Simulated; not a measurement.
# C5H4F3N: results and run times by method

C5H4F3N (SMILES FC(F)(F)c1cc[nH]c1) has 13 atoms, and is taken here as neutral and with spin multiplicity 3, which need not be its ground state. A run at the PBE0/def2-SVPD level (221 basis functions) needed 26 s, on 4 threads of an Arm Neoverse V1. Every run below took under a minute.

Neighbour distances include: C–F 1.35 Å, C–N 1.37 to 1.38 Å, C–C 1.38 to 1.49 Å, N–H 1.01 Å. Single point, computed with an electronic-structure code. Settings: def2-SVPD (221 functions); unrestricted. PBE0 took 26 s on 4 threads of an Arm Neoverse V1. Result: energy −546.12589 hartree.

Another geometry was used too. Neighbour distances include: C–F 1.34 to 1.35 Å, C–N 1.35 to 1.36 Å, C–C 1.37 to 1.48 Å, N–H 1.01 Å. Single point, run with an electronic-structure code. Settings: def2-SVP (146 functions); unrestricted; no search from other starts. r²SCAN-D4 took 22 s on 2 threads of an AMD EPYC (Zen 3). Result: energy −546.39233 hartree.

The PBE0/def2-SVPD run was launched with `dft run input.yaml --threads 4 --pin off --max-ram 7830MiB --events-out events.jsonl --progress --plain --runs-dir runs`.

Each time is the wall time of a single run on a host shared with other jobs, which makes it rough. The program was a development build of December 2026, and later builds may differ in speed. Unless noted, its times include a search for a lower state from other starts. Results belong to these settings; their convergence is not shown here.
